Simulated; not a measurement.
# The cost of calculations on CoAl47O72

The system is a supercell of composition CoAl47O72 with a charge of −1 per cell. A run at the r²SCAN level (120 atoms, 1×1×1 shifted k mesh) took 9.1 s, on one NVIDIA GB200 GPU and 8 threads of an Arm Neoverse V2.

Cell: 120 atoms, edges of 9.548, 9.548 and 13.014 Å, angles of 90°, 90° and 120°, 8.56 Å³ per atom. Single point with forces, populations and analysis of states, run with an electronic-structure code. Settings: plane waves to 500 eV with PAW; a 1×1×1 shifted k mesh; spin-polarised; symmetry off. r²SCAN took 9.1 s on one NVIDIA GB200 GPU and 8 threads of an Arm Neoverse V2. Result: gap 1.69 eV, net moment 3.00 μB.

Starting cell: 120 atoms, edges of 9.548, 9.548 and 13.014 Å, angles of 90°, 90° and 120°, 8.56 Å³ per atom. Its atoms' positions may differ from those above. Relaxation of the atoms, run with an electronic-structure code. Further output: populations. Settings: plane waves to 420 eV with PAW; a 1×1×1 shifted k mesh; spin-polarised; symmetry off. PBEsol took 18 s on one NVIDIA GB200 GPU and 8 threads of an Arm Neoverse V2. Result: gap 0.31 eV, net moment 1.00 μB.

The r²SCAN run was launched with `dft run in.yaml --threads 8 --pin off --max-ram 118750MiB --runs-dir r --events-out ev --progress --plain --backend cuda --devices 0, --max-vram 170GiB`.

Each time is the wall time of a single run on a host shared with other jobs, which makes it rough. Other jobs may have used the GPU too. The times of the program are those of a development build of December 2026. With spin, its times can include a search for a lower state. Gaps lie between the cell's highest filled and lowest empty level on the k mesh. The 1×1×1 mesh is coarse, and a denser one would cost more. Some runs may not have reached the lowest state. The results hold for the settings shown, and need not be converged.
